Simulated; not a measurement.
# The cost of calculations on C4H9Cl3Ge

C4H9Cl3Ge (SMILES C[C](C)(C)[Ge]([Cl])([Cl])[Cl]) has 17 atoms, and is taken here as neutral and with spin multiplicity 1. A run at the CCSD(T)/def2-TZVPP level (424 basis functions) took 30 s, on one NVIDIA H100 GPU and 4 threads of an AMD EPYC 7R13 (Zen 3).

Neighbour distances: Ge–Cl 2.14 Å, Ge–C 1.97 Å, C–C 1.52 Å, C–H 1.09 to 1.10 Å. Single points, run with an electronic-structure code. Each run used one NVIDIA H100 GPU and 4 threads of an AMD EPYC 7R13 (Zen 3).

| Method | Basis | Energy (hartree) | Correlation energy (hartree) | HOMO–LUMO gap (eV) | Dipole (D) | Wall time | Notes |
| --- | --- | --- | --- | --- | --- | --- | --- |
| LDA | def2-TZVPP (424 functions) | −3606.59923 | – | 5.06 | – | 3.6 s |  |
| revPBE-D4 | def2-TZVPP (424 functions) | −3615.28972 | – | 5.26 | – | 5.5 s |  |
| B97M-V | def2-TZVPP (424 functions) | −3614.97443 | – | 5.93 | – | 7.0 s |  |
| r²SCAN-D4 | def2-TZVPP (424 functions) | −3615.51875 | – | 5.73 | 3.30 | 6.5 s | also forces |
| HSE06-D4 | def2-TZVPP (424 functions) | −3614.78328 | – | 6.63 | – | 9.5 s |  |
| PBE0-D4 | def2-TZVPP (424 functions) | −3614.81669 | – | 7.39 | – | 5.5 s |  |
| ωB97X-V | def2-TZVPP (424 functions) | −3615.27593 | – | 11.83 | – | 9.0 s |  |
| PBE-QIDH | def2-TZVPP (424 functions) | −3614.20961 | – | – | – | 14 s | 28 frozen orbitals |
| MP2 | def2-QZVPP (797 functions) | −3612.80839 | −1.89092 | – | – | 17 s | 28 frozen orbitals |
| RPA@PBE | def2-TZVPP (424 functions) | −3613.20715 | −2.47909 | – | – | 11 s | 28 frozen orbitals |
| CCSD(T) | def2-TZVPP (424 functions) | −3612.50366 | −1.67243 | – | – | 30 s | 28 frozen orbitals |

No ratio to LDA/def2-TZVPP is drawn for the higher levels, because of different settings or a GPU on a shared host. A busy host probably lengthened the runs of RPA@PBE/def2-TZVPP and CCSD(T)/def2-TZVPP.

The CCSD(T)/def2-TZVPP run was launched with `dft run in.yaml --threads 4 --pin off --events-out ev --progress --plain --max-ram 66560MiB --backend cuda --devices 0, --max-vram 37GiB`.

Each time is the wall time of a single run on a host shared with other jobs, which makes it rough. Other jobs may have used the GPU too. The times of the program are those of a development build of December 2026. Unless noted, its times include a search for a lower state from other starts. Results belong to these settings; their convergence is not shown here.
